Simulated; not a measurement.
# The cost of calculations on Pb3Te2

Pb3Te2 has 5 atoms, and is taken here as neutral and with spin multiplicity 1. A run at the PBE0-D4/def2-TZVP level (250 basis functions) needed 8.0 s, on 4 threads of an Arm Neoverse V2. Every run below took under ten seconds.

Neighbour distances: Pb–Pb 3.46 to 3.47 Å, Pb–Te 2.96 to 3.05 Å. Single points, computed with an electronic-structure code. Settings: def2-TZVP (250 functions); no search from other starts; core potential. Each one ran with 4 threads of an Arm Neoverse V2.

| Method | Energy (hartree) | HOMO–LUMO gap (eV) | Wall time | Notes |
| --- | --- | --- | --- | --- |
| PBE-D4 | −1115.02971 | 0.98 | 3.8 s | started from an earlier run |
| r²SCAN-D4 | −1115.40451 | 1.10 | 9.5 s | started from an earlier run |
| PBE0-D4 | −1114.95676 | 2.04 | 8.0 s |  |

No ratio to PBE-D4 is drawn for r²SCAN-D4 or PBE0-D4, because of different settings or a start from an earlier run.

The PBE0-D4 run was launched with `dft run in.yaml --threads 4 --pin off --events-out ev --progress --plain --max-ram 4787MiB`.

Each time is the wall time of a single run on a shared host, where other jobs can slow it. The program was a development build of December 2026, and later builds may differ in speed. The results hold for the settings shown, and need not be converged.
